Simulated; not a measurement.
# The cost of calculations on Al6P6H18

Al6P6H18 has 30 atoms, and is taken here with a charge of +1 and with spin multiplicity 2. A run at the PBE0-D4/def2-TZVP level (552 basis functions) took 16 s, on one NVIDIA H100 GPU and 2 threads of an AMD EPYC 7R13 (Zen 3). Every run below took under a minute.

Neighbour distances: Al–P 2.36 to 2.43 Å, P–H 1.43 Å, Al–H 1.60 to 1.62 Å. Single points, computed with an electronic-structure code. Settings: def2-TZVP (552 functions); unrestricted; no search from other starts; density fitting. Each one ran with one NVIDIA H100 GPU and 2 threads of an AMD EPYC 7R13 (Zen 3).
- PBE-D4 (started from an earlier run): 16 s; energy −3511.84492 hartree
- PBE0-D4: 16 s; energy −3512.16554 hartree

No cost ratio is given, since the runs differ in settings.

The PBE0-D4 run was launched with `dft run in.yaml --threads 2 --pin off --events-out ev --progress --plain --max-ram 32768MiB --backend cuda --devices 0, --max-vram 18GiB`.

Each time is the wall time of a single run on a shared host, where other jobs can slow it. Other jobs may have used the GPU too. The program was a development build of December 2026, and later builds may differ in speed. Results belong to these settings; their convergence is not shown here.
